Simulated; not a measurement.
How long does CCSD(T) take for C4H7ClSi?

C4H7ClSi (SMILES ClC=C1CC[SiH2]1) has 13 atoms, and is taken here as neutral and with spin multiplicity 1. A run at the CCSD(T)/def2-SVP level (127 basis functions) needed 23 s, on 2 threads of an Intel Xeon Platinum 8375C (Ice Lake). Every run below took under a minute.

Neighbour distances include: C–Cl 1.74 Å, Si–C 1.88 to 1.91 Å, C–C 1.33 to 1.57 Å, Si–H 1.50 Å. Single points, computed with an electronic-structure code. Hardware for each run: 2 threads of an Intel Xeon Platinum 8375C (Ice Lake).

Method   Basis                       Energy (hartree)  Correlation energy (hartree)  Wall time  Notes
MP2      def2-TZVPP (306 functions)  −904.97620        −0.96652                      18 s       14 frozen orbitals
CCSD(T)  def2-SVP (127 functions)    −904.44354        −0.86562                      23 s       14 frozen orbitals

No ratio is drawn from the two times, since the runs differ in settings.

Another geometry was used too. Neighbour distances include: C–Cl 1.73 Å, Si–C 1.89 to 1.92 Å, C–C 1.32 to 1.54 Å, Si–H 1.46 Å. Single point, computed with an electronic-structure code. Settings: def2-SVP (127 functions); no search from other starts. r²SCAN-D4 took 3.6 s on 2 threads of an Intel Xeon Platinum 8375C (Ice Lake). Result: energy −905.78040 hartree.

The CCSD(T)/def2-SVP run was launched with:
    dft run input.yaml --threads 2 --pin off --max-ram 4350MiB --events-out events.jsonl --progress --plain --runs-dir runs

Times are wall-clock times, each measured once on a shared host, where other jobs can slow it. The program was a development build of December 2026, and later builds may differ in speed. Unless noted, its times include a search for a lower state from other starts. Results belong to these settings; their convergence is not shown here.
